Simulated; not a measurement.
# Timings for C3H6IN: LDA, CCSD(T) and more

C3H6IN (SMILES CN=C(C)I) has 11 atoms, and is taken here as neutral and with spin multiplicity 1. A run at the CCSD(T)/def2-TZVPP level (258 basis functions) took 5.0 min, on 4 threads of an Intel Xeon Platinum 8488C (Sapphire Rapids).

Neighbour distances: C–I 2.13 Å, C–N 1.25 to 1.45 Å, C–C 1.50 Å, C–H 1.09 to 1.10 Å. Single points, run with an electronic-structure code. Settings: core potential. Each run used 4 threads of an Intel Xeon Platinum 8488C (Sapphire Rapids).

| Method | Basis | Energy (hartree) | Correlation energy (hartree) | HOMO–LUMO gap (eV) | Dipole (D) | Wall time | Notes |
| --- | --- | --- | --- | --- | --- | --- | --- |
| LDA | def2-TZVPP (258 functions) | −468.46816 | – | 4.27 | – | 2.8 s |  |
| revPBE-D4 | def2-TZVPP (258 functions) | −470.45538 | – | 4.36 | – | 3.0 s |  |
| B97M-V | def2-TZVPP (258 functions) | −470.41299 | – | 4.94 | – | 9.5 s |  |
| r²SCAN-D4 | def2-TZVPP (258 functions) | −470.44910 | – | 4.81 | 3.21 | 6.0 s | also forces |
| HSE06-D4 | def2-TZVPP (258 functions) | −470.23371 | – | 5.71 | – | 5.0 s |  |
| PBE0-D4 | def2-TZVPP (258 functions) | −470.24562 | – | 6.49 | – | 4.3 s |  |
| r²SCAN0-D4 | def2-TZVPP (258 functions) | −470.40194 | – | 6.79 | – | 6.0 s |  |
| B2PLYP | def2-TZVPP (258 functions) | −470.11358 | – | – | – | 11 s | 8 frozen orbitals |
| MP2 | def2-QZVPP (490 functions) | −469.68029 | −1.42855 | – | – | 36 s | 8 frozen orbitals |
| RPA@PBE | def2-TZVPP (258 functions) | −469.96556 | −1.77646 | – | – | 8.5 s | 8 frozen orbitals |
| CCSD(T) | def2-TZVPP (258 functions) | −469.49727 | −1.25481 | – | – | 5.0 min | 8 frozen orbitals |

On like hardware and at like settings, B2PLYP/def2-TZVPP took about 3.8 times as long as LDA/def2-TZVPP, RPA@PBE/def2-TZVPP about 3.1 times and CCSD(T)/def2-TZVPP about 110 times. No ratio to LDA/def2-TZVPP is drawn for r²SCAN-D4/def2-TZVPP or MP2/def2-QZVPP, since the runs differ in settings.

The CCSD(T)/def2-TZVPP run was launched with `dft run in.yaml --threads 4 --pin off --events-out ev --progress --plain --max-ram 10444MiB`.

Each time is the wall time of a single run on a shared host, where other jobs can slow it. The times of the program are those of a development build of December 2026. Unless noted, its times include a search for a lower state from other starts. The results hold for the settings shown, and need not be converged.
